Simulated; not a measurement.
# The cost of calculations on Al2BH5O

Al2BH5O has 9 atoms, and is taken here as neutral and with spin multiplicity 1. A run at the CCSD(T)/def2-TZVPP level (216 basis functions) took 49 s, on 2 threads of an Arm Neoverse V2.

Neighbour distances include: Al–O 1.83 to 1.99 Å, Al–B 1.99 Å, B–O 1.36 Å, Al–H 1.57 to 1.60 Å. Single points, computed with an electronic-structure code. Settings: def2-TZVPP (216 functions). Hardware for each run: 2 threads of an Arm Neoverse V2.
- PBE-D4: 2.3 s; energy −587.58931 hartree
- r²SCAN-D4: 4.9 s; energy −587.88301 hartree
- B3LYP-D4: 3.0 s; energy −588.06377 hartree
- PBE0-D4: 3.1 s; energy −587.64344 hartree, HOMO–LUMO gap 4.55 eV
- ωB97M-V: 10 s; energy −587.91629 hartree
- CCSD(T) (12 frozen orbitals): 49 s; energy −586.92080 hartree, correlation energy −0.56272 hartree

At the same numerical settings on the same kind of machine, r²SCAN-D4 took about 2.1 times as long as PBE-D4, ωB97M-V about 4.4 times and CCSD(T) about 21 times.

The CCSD(T) run was launched with `dft run in.yaml --threads 2 --pin off --events-out ev --progress --plain --max-ram 4352MiB`.

Times are wall-clock times, each measured once on a host shared with other jobs, which makes it rough. The times of the program are those of a development build of December 2026. Unless noted, its times include a search for a lower state from other starts. Results belong to these settings; their convergence is not shown here.
